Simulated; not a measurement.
# The cost of calculations on GaSi2H7O2

GaSi2H7O2 (SMILES [SiH3]O[SiH2][O][GaH2]) has 12 atoms, and is taken here as neutral and with spin multiplicity 1. A run at the CCSD(T)/def2-SVP level (131 basis functions) needed 30 s, on 2 threads of an Arm Neoverse V2.

Neighbour distances: Ga–O 1.81 Å, Si–O 1.63 to 1.68 Å, Ga–H 1.56 Å, Si–H 1.49 to 1.53 Å. Single points, run with an electronic-structure code. Hardware for each run: 2 threads of an Arm Neoverse V2.

| Method | Basis | Energy (hartree) | Correlation energy (hartree) | HOMO–LUMO gap (eV) | Dipole (D) | Wall time | Notes |
| --- | --- | --- | --- | --- | --- | --- | --- |
| PBE0 | def2-SVPD (188 functions) | −2657.42837 | – | 6.94 | 1.57 | 11 s | also forces |
| MP2 | def2-TZVPP (292 functions) | −2656.12753 | −0.95322 | – | – | 14 s | 21 frozen orbitals |
| CCSD(T) | def2-SVP (131 functions) | −2655.35652 | −0.84317 | – | – | 30 s | 21 frozen orbitals |

No ratio to PBE0/def2-SVPD is drawn for MP2/def2-TZVPP or CCSD(T)/def2-SVP, since the runs differ in settings.

Another geometry was used too. Neighbour distances: Ga–O 1.75 Å, Si–O 1.61 to 1.64 Å, Ga–H 1.55 Å, Si–H 1.46 to 1.50 Å. Single point, computed with an electronic-structure code. Settings: def2-SVP (131 functions); no search from other starts. r²SCAN-D4 took 3.9 s on 2 threads of an Arm Neoverse V2. Result: energy −2657.93656 hartree, HOMO–LUMO gap 5.13 eV.

The CCSD(T)/def2-SVP run was launched with `dft run input.yaml --threads 2 --pin off --max-ram 6090MiB --events-out events.jsonl --progress --plain --runs-dir runs`.

Times are wall-clock times, each measured once on a host shared with other jobs, which makes it rough. The program was a development build of December 2026, and later builds may differ in speed. Unless noted, its times include a search for a lower state from other starts. Results belong to these settings; their convergence is not shown here.
